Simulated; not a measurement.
# RbCaCl3: results and run times by method

The system is a periodic cell of composition RbCaCl3. A run at the HSE06 level (5 atoms, 4×4×4 k mesh) took 88 s, on 4 threads of an Arm Neoverse V2.

Cell: 5 atoms, edges of 5.369 Å, angles of 90°, 30.96 Å³ per atom. Single points with forces and stress, run with an electronic-structure code. Settings: no spin polarisation.

| Method | Basis | k mesh | Gap (eV) | Pressure (GPa) | Wall time | Hardware | Notes |
| --- | --- | --- | --- | --- | --- | --- | --- |
| PBE | PAW, 420 eV | 6×6×6 | 5.04 | 0.8 | 11 s | 4 threads, Arm Neoverse V2 | also bands on a path |
| r²SCAN | PAW, 500 eV | 4×4×4 | 5.74 | 0.0 | 19 s | 2 threads, Arm Neoverse N1 |  |
| HSE06 | PAW, 420 eV | 4×4×4 | 6.33 | 0.5 | 88 s | 4 threads, Arm Neoverse V2 | also bands on a path and fields on a grid |
| PBE0 | PAW, 420 eV | 4×4×4 | 7.06 | 0.4 | 89 s | 4 threads, Arm Neoverse V2 | also bands on a path |

No ratio to PBE is drawn for r²SCAN, HSE06 or PBE0, since the runs differ in hardware or settings.

Starting cell: 5 atoms, edges of 5.426 Å, angles of 90°, 31.95 Å³ per atom. Relaxations of cell and atoms, computed with an electronic-structure code. Settings: a 4×4×4 k mesh; no spin polarisation. Hardware for each run: 4 threads of an Arm Neoverse V2.

| Method | Basis | Relaxed volume (Å³/atom) | Gap (eV) | Wall time |
| --- | --- | --- | --- | --- |
| PBEsol | PAW, 420 eV | 30.15 | 4.94 | 11 s |
| r²SCAN | PAW, 500 eV | 30.96 | 5.74 | 40 s |

No cost ratio is given, since the runs differ in settings.

The HSE06 run was launched with `dft run input.yaml --threads 4 --pin off --max-ram 5529MiB --backend cpu --events-out ev --progress --plain --runs-dir out`.

Each time is the wall time of a single run on a host shared with other jobs, which makes it rough. The program was a development build of December 2026, and later builds may differ in speed. Gaps are read on the k mesh, which can miss the band edges. Results belong to these settings; their convergence is not shown here.
